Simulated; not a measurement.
# The cost of calculations on C2H5CaClSi

C2H5CaClSi has 10 atoms, and is taken here as neutral and with spin multiplicity 1. A run at the r²SCAN-D4/def2-SVP level (113 basis functions) needed 2.5 s, on 2 threads of an Arm Neoverse V2. Every run below took under ten seconds.

Neighbour distances include: Ca–Cl 2.45 Å, Ca–Si 2.69 Å, Ca–C 2.88 Å, Si–C 1.91 to 1.97 Å. Single points, computed with an electronic-structure code. Each run used 2 threads of an Arm Neoverse V2.
- r²SCAN-D4 (def2-SVP, 113 functions; no search from other starts): 2.5 s; energy −1505.97681 hartree
- HF (STO-3G, 46 functions): 0.20 s; energy −1487.80246 hartree

No cost ratio is given, since the runs differ in settings.

The r²SCAN-D4/def2-SVP run was launched with `dft run input.yaml --threads 2 --pin off --max-ram 4350MiB --events-out events.jsonl --progress --plain --runs-dir runs`.

Times are wall-clock times, each measured once on a host shared with other jobs, which makes it rough. The program was a development build of December 2026, and later builds may differ in speed. Unless noted, its times include a search for a lower state from other starts. The results hold for the settings shown, and need not be converged.
